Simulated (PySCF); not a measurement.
# Timings for C3H6BNO2: BLYP, PBE0 and more

C3H6BNO2 (SMILES COB(C#N)OC) has 13 atoms, and is taken here as neutral and with spin multiplicity 1. An NMR calculation at the PBE0/pcSseg-1 level (149 basis functions) finished in 12 s in PySCF, on 1 thread of an Arm Neoverse V1. Every run below took under a minute.

Neighbour distances include: C–O 1.40 Å, B–O 1.34 Å, C–N 1.16 Å, B–C 1.57 Å. NMR calculations, computed with PySCF 2.14.0 (with in-house routines). Settings: pcSseg-1 (149 functions); density fitting. Each one ran with 1 thread of an Arm Neoverse V1.
- BLYP: 19 s; mean C shielding 98.1 ppm, mean H shielding 27.32 ppm, HOMO–LUMO gap 5.24 eV
- KT2: 19 s; mean C shielding 109.3 ppm, mean H shielding 27.17 ppm, HOMO–LUMO gap 5.32 eV
- B97-2: 11 s; mean C shielding 106.8 ppm, mean H shielding 27.44 ppm, HOMO–LUMO gap 7.37 eV
- CAM-B3LYP: 16 s; mean C shielding 104.1 ppm, mean H shielding 27.38 ppm, HOMO–LUMO gap 10.26 eV
- PBE0: 12 s; mean C shielding 106.4 ppm, mean H shielding 27.32 ppm, HOMO–LUMO gap 7.67 eV

With matching settings and hardware, PBE0 took about 0.60 times as long as BLYP. A ratio under one can come from fewer iterations or a quieter host.

Each time is the wall time of a single run on a host shared with other jobs, which makes it rough. Results belong to these settings; their convergence is not shown here.
